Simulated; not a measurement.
# What HF and r²SCAN cost for SnSiNH2F

SnSiNH2F (SMILES N[Si]#[Sn][F]) has 6 atoms, and is taken here as neutral and with spin multiplicity 1. A run at the r²SCAN-D4/def2-SVP level (82 basis functions) took 1.6 s, on 2 threads of an AMD EPYC 7R43 (Zen 3). Every run below took under ten seconds.

Neighbour distances: Sn–Si 2.68 Å, Sn–F 2.08 Å, Si–N 1.74 Å, N–H 1.01 Å. Single points, run with an electronic-structure code. Each one ran with 2 threads of an AMD EPYC 7R43 (Zen 3).

| Method | Basis | Energy (hartree) | HOMO–LUMO gap (eV) | Wall time | Notes |
| --- | --- | --- | --- | --- | --- |
| r²SCAN-D4 | def2-SVP (82 functions) | −659.35714 | 0.58 | 1.6 s | no search from other starts; core potential |
| HF | STO-3G (48 functions) | −6401.75422 | – | 0.63 s |  |

No cost ratio is given, since the runs differ in settings.

The r²SCAN-D4/def2-SVP run was launched with `dft run input.yaml --threads 2 --pin off --max-ram 4350MiB --events-out events.jsonl --progress --plain --runs-dir runs`.

Times are wall-clock times, each measured once on a shared host, where other jobs can slow it. The times of the program are those of a development build of December 2026. Unless noted, its times include a search for a lower state from other starts. Results belong to these settings; their convergence is not shown here.
